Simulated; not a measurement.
# GeSiH2BrF at 2 levels of theory: results, times and hardware

GeSiH2BrF (SMILES F[Si](=[GeH2])Br) has 6 atoms, and is taken here as neutral and with spin multiplicity 1. A run at the r²SCAN-D4/def2-SVP level (106 basis functions) needed 1.8 s, on 2 threads of an Intel Xeon at 2.7 GHz.

Neighbour distances: Si–Br 2.22 Å, Ge–Si 2.38 Å, Si–F 1.61 Å, Ge–H 1.60 to 1.67 Å. Single points, computed with an electronic-structure code. Hardware for each run: 2 threads of an Intel Xeon at 2.7 GHz.
- r²SCAN-D4 (def2-SVP, 106 functions; no search from other starts): 1.8 s; energy −5040.91717 hartree
- HF (STO-3G, 52 functions): 0.45 s; energy −4981.18549 hartree

No cost ratio is given, since the runs differ in settings.

The r²SCAN-D4/def2-SVP run was launched with `dft run input.yaml --threads 2 --pin off --max-ram 4350MiB --events-out events.jsonl --progress --plain --runs-dir runs`.

Each time is the wall time of a single run on a host shared with other jobs, which makes it rough. The times of the program are those of a development build of December 2026. Unless noted, its times include a search for a lower state from other starts. The results hold for the settings shown, and need not be converged.
